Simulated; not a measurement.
The cost of calculations on Ti3Te2Se

The system is a crystal of composition Ti3Te2Se. A run at the r²SCAN level (6 atoms, 6×6×6 k mesh) needed 65 s, on 1 thread of an Intel Xeon at 2.5 GHz (Skylake/Cascade Lake).

Starting cell: 6 atoms, space group P-3m1, edges of 3.880, 3.880 and 9.824 Å, angles of 90°, 90° and 120°, 21.34 Å³ per atom. Relaxation of cell and atoms, computed with an electronic-structure code. Further output: populations. Settings: plane waves to 420 eV with PAW; a 12×12×4 k mesh; spin-polarised. PBE took 15 min on 1 thread of an Intel Xeon at 2.5 GHz (Skylake/Cascade Lake). Result: relaxed volume 21.50 Å³/atom, no gap, net moment 2.37 μB.

Another cell: 6 atoms, space group P-3m1, edges of 4.745, 4.745 and 5.846 Å, angles of 90°, 90° and 120°, 19.00 Å³ per atom. Single point with forces and stress, run with an electronic-structure code. Settings: plane waves to 500 eV with PAW; a 6×6×6 k mesh; no spin polarisation. r²SCAN took 65 s on 1 thread of an Intel Xeon at 2.5 GHz (Skylake/Cascade Lake). Result: no gap, pressure −0.4 GPa, largest force 0.035 eV/Å.

The r²SCAN run was launched with:
    dft run input.yaml --threads 1 --pin off --max-ram 2560MiB --backend cpu --events-out ev --progress --plain --runs-dir out

Each time is the wall time of a single run on a shared host, where other jobs can slow it. The times of the program are those of a development build of December 2026. With spin, its times can include a search for a lower state. Results belong to these settings; their convergence is not shown here.
